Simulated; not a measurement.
What r²SCAN and CCSD(T) cost for C2H2OSn

C2H2OSn has 6 atoms, and is taken here with a charge of +1 and with spin multiplicity 2. A run at the CCSD(T)/def2-SVP level (78 basis functions) finished in 34 s, on 1 thread of an Arm Neoverse V1. Every run below took under a minute.

Neighbour distances: Sn–C 2.46 Å, C–O 1.14 Å, C–C 1.37 Å, C–H 1.10 Å. Single points, run with an electronic-structure code. Settings: unrestricted; core potential. Each one ran with 1 thread of an Arm Neoverse V1.

Method   Basis                       Energy (hartree)  Correlation energy (hartree)  Wall time  Notes
PBE0     def2-TZVPD (188 functions)  −366.53230        –                             45 s       also forces
MP2      def2-TZVPP (171 functions)  −365.72180        −0.80685                      59 s       7 frozen orbitals
CCSD(T)  def2-SVP (78 functions)     −365.27378        −0.54554                      34 s       7 frozen orbitals

No ratio to PBE0/def2-TZVPD is drawn for MP2/def2-TZVPP or CCSD(T)/def2-SVP, since the runs differ in settings.

Another geometry was used too. Neighbour distances: Sn–C 2.44 Å, C–O 1.14 Å, C–C 1.36 Å, C–H 1.10 Å. Single point, computed with an electronic-structure code. Settings: def2-SVP (78 functions); unrestricted; no search from other starts; core potential. r²SCAN-D4 took 5.1 s on 1 thread of an Arm Neoverse V1. Result: energy −366.51138 hartree.

The CCSD(T)/def2-SVP run was launched with:
    dft run input.yaml --threads 1 --pin off --max-ram 2610MiB --events-out events.jsonl --progress --plain --runs-dir runs

Each time is the wall time of a single run on a host shared with other jobs, which makes it rough. The program was a development build of December 2026, and later builds may differ in speed. Unless noted, its times include a search for a lower state from other starts. The results hold for the settings shown, and need not be converged.
